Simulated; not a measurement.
# Timings for C3H2Li2: PBE0 and CCSD(T)

C3H2Li2 has 7 atoms, and is taken here as neutral and with spin multiplicity 1. A run at the CCSD(T)/def2-TZVPP level (159 basis functions) needed 22 s, on 1 thread of an Intel Xeon 6975P-C (Granite Rapids).

Neighbour distances: C–C 1.28 to 1.41 Å, Li–C 1.88 to 2.24 Å, C–H 1.10 Å. Single points, computed with an electronic-structure code. Hardware for each run: 1 thread of an Intel Xeon 6975P-C (Granite Rapids).

| Method | Basis | Energy (hartree) | Correlation energy (hartree) | HOMO–LUMO gap (eV) | Dipole (D) | Wall time | Notes |
| --- | --- | --- | --- | --- | --- | --- | --- |
| PBE0 | def2-TZVPD (163 functions) | −130.35346 | – | 3.40 | 2.76 | 3.3 s | also forces |
| CCSD(T) | def2-TZVPP (159 functions) | −130.24541 | −0.61256 | – | – | 22 s | 3 frozen orbitals |

No cost ratio is given, since the runs differ in settings.

The CCSD(T)/def2-TZVPP run was launched with `dft run input.yaml --threads 1 --pin off --max-ram 2610MiB --events-out events.jsonl --progress --plain --runs-dir runs`.

Times are wall-clock times, each measured once on a shared host, where other jobs can slow it. The times of the program are those of a development build of December 2026. Unless noted, its times include a search for a lower state from other starts. The results hold for the settings shown, and need not be converged.
